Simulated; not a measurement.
# Timings for C5H5O2P: r²SCAN, CCSD(T) and more

C5H5O2P (SMILES Cc1cpc(C=O)o1) has 13 atoms, and is taken here as neutral and with spin multiplicity 1. A run at the CCSD(T)/def2-SVP level (141 basis functions) finished in 28 s, on 4 threads of an Arm Neoverse V1. Every run below took under a minute.

Neighbour distances: C–P 1.73 to 1.77 Å, C–O 1.21 to 1.36 Å, C–C 1.37 to 1.48 Å, C–H 1.09 to 1.12 Å. Single points, computed with an electronic-structure code. Each run used 4 threads of an Arm Neoverse V1.

| Method | Basis | Energy (hartree) | Correlation energy (hartree) | Wall time | Notes |
| --- | --- | --- | --- | --- | --- |
| MP2 | def2-TZVPP (329 functions) | −684.22425 | −1.40437 | 9.6 s | 12 frozen orbitals |
| CCSD(T) | def2-SVP (141 functions) | −683.53091 | −1.22612 | 28 s | 12 frozen orbitals |

No cost ratio is given, since the runs differ in settings.

Another geometry was used too. Neighbour distances: C–P 1.74 to 1.76 Å, C–O 1.21 to 1.36 Å, C–C 1.37 to 1.49 Å, C–H 1.07 to 1.11 Å. Single point, run with an electronic-structure code. Settings: def2-SVP (141 functions); no search from other starts. r²SCAN-D4 took 1.9 s on 4 threads of an Arm Neoverse V1. Result: energy −684.74498 hartree.

The CCSD(T)/def2-SVP run was launched with `dft run input.yaml --threads 4 --pin off --max-ram 7830MiB --events-out events.jsonl --progress --plain --runs-dir runs`.

Each time is the wall time of a single run on a host shared with other jobs, which makes it rough. The program was a development build of December 2026, and later builds may differ in speed. Unless noted, its times include a search for a lower state from other starts. The results hold for the settings shown, and need not be converged.
